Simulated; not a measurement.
Timings for C2H7BO: HF and r²SCAN

C2H7BO (SMILES C[O+]1[BH2-]C1) has 11 atoms, and is taken here as neutral and with spin multiplicity 1. A run at the r²SCAN-D4/def2-SVP level (91 basis functions) finished in 1.2 s, on 2 threads of an Arm Neoverse V2.

Neighbour distances include: C–O 1.41 to 1.45 Å, B–O 1.57 Å, B–C 1.55 Å, C–H 1.08 to 1.09 Å. Single points, computed with an electronic-structure code. Each one ran with 2 threads of an Arm Neoverse V2.

Method     Basis                    Energy (hartree)  Wall time  Notes
r²SCAN-D4  def2-SVP (91 functions)  −180.19738        1.2 s      no search from other starts
HF         STO-3G (27 functions)    −177.08664        0.10 s

No ratio is drawn from the two times, since the runs differ in settings.

The r²SCAN-D4/def2-SVP run was launched with:
    dft run input.yaml --threads 2 --pin off --max-ram 4350MiB --events-out events.jsonl --progress --plain --runs-dir runs

Times are wall-clock times, each measured once on a shared host, where other jobs can slow it. The program was a development build of December 2026, and later builds may differ in speed. Unless noted, its times include a search for a lower state from other starts. The results hold for the settings shown, and need not be converged.
